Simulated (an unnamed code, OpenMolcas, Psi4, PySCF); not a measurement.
# The cost of calculations on C2N2

C2N2 has 4 atoms, and is taken here as neutral and with spin multiplicity 1.

Neighbour distances: N–N 1.27 Å, C–N 1.17 Å. Single points, run with the unnamed code. Settings: pcseg-1 (56 functions). Each one ran with 1 thread of an Intel Xeon at 2.5 GHz (Skylake/Cascade Lake).

| Method | Energy (hartree) | Correlation energy (hartree) | Wall time | Notes |
| --- | --- | --- | --- | --- |
| PBE-D4 | −185.30182 | – | 1.8 s |  |
| PBEsol-D3(BJ)-ATM | −184.57361 | – | 2.1 s |  |
| B97M-V | −185.48213 | – | 5.1 s |  |
| r²SCAN | −185.39610 | – | 2.3 s |  |
| HF | −184.43698 | – | 0.72 s |  |
| B3LYP-D4 | −185.51734 | – | 1.1 s |  |
| r²SCANh | −185.38224 | – | 2.5 s |  |
| ωB97M-V | −185.46099 | – | 4.5 s |  |
| B2PLYP | −185.33372 | – | 2.1 s | 4 frozen orbitals |
| MP2 | −184.96907 | −0.53209 | 0.87 s | 4 frozen orbitals |
| RPA@PBE | −185.21046 | −0.80647 | 2.3 s | 4 frozen orbitals |
| CCSD(T) | −185.00807 | −0.57109 | 2.1 s | 4 frozen orbitals |

On like hardware and at like settings, ωB97M-V took about 0.88 times as long as B97M-V, B2PLYP about 0.42 times and RPA@PBE about 0.45 times. A ratio under one can come from fewer iterations or a quieter host. No ratio to B97M-V is drawn for MP2 or CCSD(T), because of different settings or a very short run. MP2 gives 93 % of the correlation energy of CCSD(T). A busy host probably lengthened the run of PBEsol-D3(BJ)-ATM.

The geometry is the same as above. Single points, run with PySCF 2.14.0. Settings: cc-pVTZ (120 functions). Each run used 1 thread of an Arm Neoverse V2.

| Method | Energy (hartree) | Correlation energy (hartree) | HOMO–LUMO gap (eV) | Notes |
| --- | --- | --- | --- | --- |
| PBE | −185.39396 | – | 5.43 |  |
| r²SCAN | −185.50188 | – | 6.09 |  |
| PBE0 | −185.38677 | – | 8.19 |  |
| B2PLYP | −185.47016 | – | – | 4 frozen orbitals |
| CCSD(T) | −185.23633 | −0.68656 | – | 4 frozen orbitals |

Another geometry was used too. Neighbour distances: N–N 1.27 Å, C–N 1.18 Å. Single points, computed with OpenMolcas 26.06. Settings: cc-pVTZ (120 functions). Each one ran with 1 thread of an Intel Xeon 6975P-C (Granite Rapids).

| Method | Energy (hartree) | Correlation energy (hartree) | HOMO–LUMO gap (eV) | Notes |
| --- | --- | --- | --- | --- |
| PBE | −185.39499 | – | 5.40 | also forces |
| r²SCAN | −185.50245 | – | 6.06 | also forces |
| HF | −184.54847 | – | 15.41 | also forces |
| B3LYP | −185.61093 | – | 7.65 | also forces |
| B2PLYP | −185.47066 | – | – | 4 frozen orbitals |
| MP2 | −185.19313 | −0.64466 | – | 4 frozen orbitals |
| CCSD(T) | −185.23704 | −0.68857 | – | 4 frozen orbitals; Cholesky decomposition |

Neighbour distances: N–N 1.27 Å, C–N 1.17 Å. Single points, run with Psi4 1.11.

| Method | Basis | Energy (hartree) | Correlation energy (hartree) | HOMO–LUMO gap (eV) | Hardware | Notes |
| --- | --- | --- | --- | --- | --- | --- |
| PBE | 3-21G (36 functions) | −184.29024 | – | 5.39 | 1 thread, AMD EPYC 7R43 (Zen 3) | also forces |
| TPSS | 6-311+G** (88 functions) | −185.62318 | – | 5.83 | 1 thread, AMD EPYC 7R43 (Zen 3) | also forces |
| HF | 3-21G (36 functions) | −183.44737 | – | 15.99 | 1 thread, Intel Xeon Platinum 8581C (Emerald Rapids) | also forces |
| B3LYP | 6-31G* (60 functions) | −185.54022 | – | 7.72 | 1 thread, Intel Xeon Platinum 8488C (Sapphire Rapids) | density fitting; Cartesian functions |
| MP2 | aug-cc-pVQZ (320 functions) | −185.25209 | −0.69022 | – | 1 thread, Intel Xeon Platinum 8581C (Emerald Rapids) | 4 frozen orbitals; density fitting; density fitting for correlation |

No ratio to PBE/3-21G is drawn for TPSS/6-311+G**, B3LYP/6-31G* or MP2/aug-cc-pVQZ, since the runs differ in hardware or settings.

The MP2/aug-cc-pVQZ run was launched with `psi4 -i calc.in -o calc.out -n 1`.

Times are wall-clock times, each measured once on a host shared with other jobs, which makes it rough. The times of the unnamed code are those of a development build of December 2026. Unless noted, its times include a search for a lower state from other starts. The results hold for the settings shown, and need not be converged.
